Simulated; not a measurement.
# How long does r²SCAN take for C4H3BBrCl?

C4H3BBrCl (SMILES ClC1=CC(Br)=CB1) has 10 atoms, and is taken here as neutral and with spin multiplicity 1. A run at the r²SCAN-D4/def2-SVP level (135 basis functions) needed 3.3 s, on 2 threads of an Intel Xeon Platinum 8259CL (Cascade Lake). Every run below took under ten seconds.

Neighbour distances include: C–Br 1.88 Å, C–Cl 1.71 Å, C–C 1.34 to 1.48 Å, B–C 1.55 to 1.60 Å. Single points, run with an electronic-structure code. Each run used 2 threads of an Intel Xeon Platinum 8259CL (Cascade Lake).
- r²SCAN-D4 (def2-SVP, 135 functions; no search from other starts): 3.3 s; energy −3212.64317 hartree, HOMO–LUMO gap 1.66 eV
- HF (STO-3G, 55 functions): 0.54 s; energy −3174.92034 hartree

No ratio is drawn from the two times, since the runs differ in settings.

The r²SCAN-D4/def2-SVP run was launched with `dft run input.yaml --threads 2 --pin off --max-ram 5220MiB --events-out events.jsonl --progress --plain --runs-dir runs`.

Each time is the wall time of a single run on a host shared with other jobs, which makes it rough. The program was a development build of December 2026, and later builds may differ in speed. Unless noted, its times include a search for a lower state from other starts. The results hold for the settings shown, and need not be converged.
